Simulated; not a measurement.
# NaTe: results and run times by method

The system is a crystal of composition NaTe. A run at the r²SCAN level (8 atoms, 12×12×4 k mesh) took 78 s, on 1 thread of an Arm Neoverse V2. Every run below took under five minutes.

Cell: 8 atoms, space group P6_3/mmc, edges of 5.065, 5.065 and 11.782 Å, angles of 90°, 90° and 120°, 32.72 Å³ per atom. Single points with forces and stress, computed with an electronic-structure code. Settings: no spin polarisation. Each one ran with 1 thread of an Arm Neoverse V2.

| Method | Basis | k mesh | Gap (eV) | Pressure (GPa) | Largest force (eV/Å) | Wall time |
| --- | --- | --- | --- | --- | --- | --- |
| PBE | PAW, 420 eV | 6×6×2 | none | 0.0 | 0.013 | 8.4 s |
| r²SCAN | PAW, 500 eV | 12×12×4 | 0.53 | −0.5 | 0.195 | 78 s |

No ratio is drawn from the two times, since the runs differ in settings.

The r²SCAN run was launched with `dft run input.yaml --threads 1 --pin off --max-ram 2560MiB --backend cpu --events-out ev --progress --plain --runs-dir out`.

Each time is the wall time of a single run on a host shared with other jobs, which makes it rough. The times of the program are those of a development build of December 2026. Gaps are read on the k mesh, which can miss the band edges. Results belong to these settings; their convergence is not shown here.
